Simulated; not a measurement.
# Timings for HfO2: PBE, HSE06 and more

The system is a periodic cell of composition HfO2. A run at the HSE06 level (96 atoms, 1×1×1 k mesh) took 1.7 min, on one NVIDIA H100 GPU and 4 threads of an AMD EPYC 7R13 (Zen 3). Every run below took under five minutes.

Cell: 96 atoms, space group P2_1/c, edges of 10.322, 10.424 and 10.704 Å, angles of 90°, 99.7° and 90°, 11.83 Å³ per atom. Single points with forces and stress, computed with an electronic-structure code. Settings: no spin polarisation. Each one ran with one NVIDIA H100 GPU and 4 threads of an AMD EPYC 7R13 (Zen 3).
- PBE (plane waves to 420 eV with PAW; 1×1×1 shifted mesh): 2.8 s; gap 4.31 eV, pressure 0.0 GPa, largest force 0.005 eV/Å
- r²SCAN (plane waves to 500 eV with PAW; 1×1×1 mesh): 2.5 s; gap 4.54 eV, pressure −5.5 GPa, largest force 0.097 eV/Å
- HSE06 (plane waves to 420 eV with PAW; 1×1×1 mesh): 1.7 min; gap 5.63 eV, pressure −5.5 GPa, largest force 0.189 eV/Å

No ratio to PBE is drawn for r²SCAN or HSE06, since the runs differ in settings.

Starting cell: 96 atoms, space group P2_1/c, edges of 10.192, 10.353 and 10.541 Å, angles of 90°, 99.6° and 90°, 11.42 Å³ per atom. Relaxation of the atoms, run with an electronic-structure code. Further output: populations and analysis of states. Settings: plane waves to 420 eV with PAW; a 1×1×1 shifted k mesh; no spin polarisation; symmetry off. HSE06 took 2.0 min on one NVIDIA GB300 GPU and 8 threads of an Arm Neoverse V2. Result: gap 6.04 eV.

The HSE06 (relaxation) run was launched with `dft run in.yaml --threads 8 --pin off --max-ram 76000MiB --runs-dir r --events-out ev --progress --plain --backend cuda --devices 0,`.

Each time is the wall time of a single run on a shared host, where other jobs can slow it. Other jobs may have used the GPU too. The times of the program are those of a development build of December 2026. Gaps are read on the k mesh, which can miss the band edges. Results belong to these settings; their convergence is not shown here.
